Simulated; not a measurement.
Li12Br12 at 2 levels of theory: results, times and hardware

The system is a slab of composition Li12Br12. A run at the HSE06 level (24 atoms, 4×3×1 k mesh) needed 64 s, on one NVIDIA H100 GPU and 2 threads of an AMD EPYC 7R13 (Zen 3). Every run below took under five minutes.

Cell: 24 atoms, edges of 3.826, 5.411 and 34.045 Å, angles of 90°. Single point with forces, populations, fields on a grid and analysis of states, computed with an electronic-structure code. Settings: plane waves to 420 eV with PAW; a 4×3×1 k mesh; no spin polarisation. HSE06 took 64 s on one NVIDIA H100 GPU and 2 threads of an AMD EPYC 7R13 (Zen 3). Result: gap 5.51 eV, largest force 0.071 eV/Å.

Starting cell: 24 atoms, edges of 3.826, 5.411 and 34.045 Å, angles of 90°. Its atoms' positions may differ from those above. Relaxation of the atoms, computed with an electronic-structure code. Further output: populations and fields on a grid. Settings: plane waves to 420 eV with PAW; a 6×4×1 k mesh; no spin polarisation. PBEsol took 75 s on one NVIDIA H100 GPU and 2 threads of an AMD EPYC 7R13 (Zen 3). Result: gap 4.39 eV.

The HSE06 run was launched with:
    dft run in.yaml --threads 2 --pin off --max-ram 20900MiB --runs-dir r --events-out ev --progress --plain --backend cuda --devices 0, --max-vram 18GiB

Times are wall-clock times, each measured once on a shared host, where other jobs can slow it. Other jobs may have used the GPU too. The program was a development build of December 2026, and later builds may differ in speed. Gaps lie between the cell's highest filled and lowest empty level on the k mesh. Results belong to these settings; their convergence is not shown here.
